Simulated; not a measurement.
# The cost of calculations on NaTa2Cu2P3

The system is a crystal of composition NaTa2Cu2P3. A run at the r²SCAN level (8 atoms, 8×8×4 k mesh) finished in 94 s, on 1 thread of an Arm Neoverse V2. Every run below took under five minutes.

Cell: 8 atoms, space group Pmmm, edges of 3.830, 3.952 and 9.519 Å, angles of 90°, 18.01 Å³ per atom. Single points with forces and stress, run with an electronic-structure code. Settings: no spin polarisation. Each run used 1 thread of an Arm Neoverse V2.

| Method | Basis | k mesh | Gap (eV) | Pressure (GPa) | Largest force (eV/Å) | Wall time |
| --- | --- | --- | --- | --- | --- | --- |
| PBE | PAW, 420 eV | 6×6×4 | none | 0.0 | 0.080 | 22 s |
| r²SCAN | PAW, 500 eV | 8×8×4 | none | −2.3 | 0.342 | 94 s |

No cost ratio is given, since the runs differ in settings.

The r²SCAN run was launched with `dft run input.yaml --threads 1 --pin off --max-ram 2560MiB --backend cpu --events-out ev --progress --plain --runs-dir out`.

Times are wall-clock times, each measured once on a shared host, where other jobs can slow it. The program was a development build of December 2026, and later builds may differ in speed. The results hold for the settings shown, and need not be converged.
